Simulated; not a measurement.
# How long does r²SCAN take for C6H7S?

C6H7S (SMILES C1=C[CH+]CSC=C1) has 14 atoms, and is taken here with a charge of +1 and with spin multiplicity 1. A run at the r²SCAN-D4/def2-SVP level (137 basis functions) took 1.9 s, on 4 threads of an Arm Neoverse V1. Every run below took under ten seconds.

Neighbour distances: C–S 1.67 to 1.82 Å, C–C 1.35 to 1.48 Å, C–H 1.08 to 1.09 Å. Single points, computed with an electronic-structure code. Each run used 4 threads of an Arm Neoverse V1.

| Method | Basis | Energy (hartree) | Wall time | Notes |
| --- | --- | --- | --- | --- |
| r²SCAN-D4 | def2-SVP (137 functions) | −630.27733 | 1.9 s | no search from other starts |
| HF | STO-3G (46 functions) | −621.43697 | 0.18 s |  |

No cost ratio is given, since the runs differ in settings.

The r²SCAN-D4/def2-SVP run was launched with `dft run input.yaml --threads 4 --pin off --max-ram 7830MiB --events-out events.jsonl --progress --plain --runs-dir runs`.

Times are wall-clock times, each measured once on a host shared with other jobs, which makes it rough. The times of the program are those of a development build of December 2026. Unless noted, its times include a search for a lower state from other starts. The results hold for the settings shown, and need not be converged.
